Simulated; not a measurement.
# How long does r²SCAN take for Hf3Sn2?

The system is a crystal of composition Hf3Sn2. A relaxation of cell and atoms at the r²SCAN level (10 atoms, 4×4×6 k mesh) finished in 3.8 min, on 2 threads of a virtual AMD Turin (Zen 5).

Starting cell: 10 atoms, space group P4/mbm, edges of 7.356, 7.356 and 3.849 Å, angles of 90°, 20.83 Å³ per atom. Relaxation of cell and atoms, computed with an electronic-structure code. Settings: plane waves to 500 eV with PAW; a 4×4×6 k mesh; no spin polarisation. r²SCAN took 3.8 min on 2 threads of a virtual AMD Turin (Zen 5). Result: relaxed volume 22.02 Å³/atom, no gap.

Starting cell: 10 atoms, space group P4/mbm, edges of 7.485, 7.485 and 3.883 Å, angles of 90°, 21.76 Å³ per atom. Relaxation of cell and atoms, computed with an electronic-structure code. Settings: plane waves to 420 eV with PAW; a 4×4×6 k mesh; no spin polarisation. PBE took 2.1 min on 2 threads of an Intel Xeon Platinum 8488C (Sapphire Rapids). Result: relaxed volume 22.36 Å³/atom, no gap.

The r²SCAN run was launched with `dft run input.yaml --threads 2 --pin off --max-ram 5120MiB --backend cpu --events-out ev --progress --plain --runs-dir out`.

Each time is the wall time of a single run on a shared host, where other jobs can slow it. The program was a development build of December 2026, and later builds may differ in speed. Results belong to these settings; their convergence is not shown here.
